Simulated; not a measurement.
# Timings for AlSiH2O2Cl: LDA, CCSD(T) and more

AlSiH2O2Cl has 7 atoms, and is taken here as neutral and with spin multiplicity 1. A run at the CCSD(T)/def2-TZVPP level (216 basis functions) finished in 2.0 min, on 2 threads of an Arm Neoverse V1.

Neighbour distances include: Al–Cl 2.06 Å, Al–Si 2.37 Å, Si–O 1.67 Å, Al–O 1.73 Å. Single points, computed with an electronic-structure code. Hardware for each run: 2 threads of an Arm Neoverse V1.

| Method | Basis | Energy (hartree) | Correlation energy (hartree) | HOMO–LUMO gap (eV) | Dipole (D) | Wall time | Notes |
| --- | --- | --- | --- | --- | --- | --- | --- |
| LDA | def2-TZVPP (216 functions) | −1139.34824 | – | 5.18 | – | 1.8 s |  |
| revPBE-D4 | def2-TZVPP (216 functions) | −1143.87036 | – | 5.42 | – | 3.2 s |  |
| B97M-V | def2-TZVPP (216 functions) | −1143.81683 | – | 5.96 | – | 13 s |  |
| r²SCAN-D4 | def2-TZVPP (216 functions) | −1143.96512 | – | 6.15 | 0.43 | 8.0 s | also forces |
| HSE06-D4 | def2-TZVPP (216 functions) | −1143.54173 | – | 6.87 | – | 5.5 s |  |
| PBE0-D4 | def2-TZVPP (216 functions) | −1143.56857 | – | 7.64 | – | 4.7 s |  |
| ωB97X-V | def2-TZVPP (216 functions) | −1143.90809 | – | 12.09 | – | 13 s |  |
| PBE-QIDH | def2-TZVPP (216 functions) | −1143.29469 | – | – | – | 8.5 s | 17 frozen orbitals |
| MP2 | def2-QZVPP (384 functions) | −1142.54276 | −0.91198 | – | – | 24 s | 17 frozen orbitals |
| RPA@PBE | def2-TZVPP (216 functions) | −1142.85835 | −1.33289 | – | – | 7.5 s | 17 frozen orbitals |
| CCSD(T) | def2-TZVPP (216 functions) | −1142.49427 | −0.90018 | – | – | 2.0 min | 17 frozen orbitals |

On like hardware and at like settings, PBE-QIDH/def2-TZVPP took about 4.7 times as long as LDA/def2-TZVPP, RPA@PBE/def2-TZVPP about 4.2 times and CCSD(T)/def2-TZVPP about 66 times. No ratio to LDA/def2-TZVPP is drawn for r²SCAN-D4/def2-TZVPP or MP2/def2-QZVPP, since the runs differ in settings.

The CCSD(T)/def2-TZVPP run was launched with `dft run in.yaml --threads 2 --pin off --events-out ev --progress --plain --max-ram 4352MiB`.

Times are wall-clock times, each measured once on a host shared with other jobs, which makes it rough. The program was a development build of December 2026, and later builds may differ in speed. Unless noted, its times include a search for a lower state from other starts. The results hold for the settings shown, and need not be converged.
